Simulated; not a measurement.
# Timings for AgI: PBE, HSE06 and more

The system is a crystal of composition AgI. A run at the HSE06 level (4 atoms, 6×6×2 k mesh) took 32 s, on 4 threads of an Arm Neoverse V1. Every run below took under a minute.

Cell: 4 atoms, space group P6_3/mmc, edges of 4.894, 4.894 and 6.666 Å, angles of 90°, 90° and 120°, 34.56 Å³ per atom. Single points with forces and stress, run with an electronic-structure code. Settings: no spin polarisation.
- PBE (plane waves to 420 eV with PAW; 6×6×4 mesh; also fields on a grid): 2.5 s on 4 threads of an Arm Neoverse V1; gap 1.41 eV, pressure 0.6 GPa
- r²SCAN (plane waves to 500 eV with PAW; 6×6×4 mesh; also bands on a path): 5.8 s on 2 threads of an Intel Xeon 6975P-C (Granite Rapids); gap 1.93 eV, pressure 0.0 GPa
- HSE06 (plane waves to 420 eV with PAW; 6×6×2 mesh; also fields on a grid): 32 s on 4 threads of an Arm Neoverse V1; gap 2.58 eV, pressure 0.5 GPa

No ratio to PBE is drawn for r²SCAN or HSE06, since the runs differ in hardware or settings.

The HSE06 run was launched with `dft run input.yaml --threads 4 --pin off --max-ram 3686MiB --backend cpu --events-out ev --progress --plain --runs-dir out`.

Each time is the wall time of a single run on a host shared with other jobs, which makes it rough. The program was a development build of December 2026, and later builds may differ in speed. Gaps are read on the k mesh, which can miss the band edges. The results hold for the settings shown, and need not be converged.
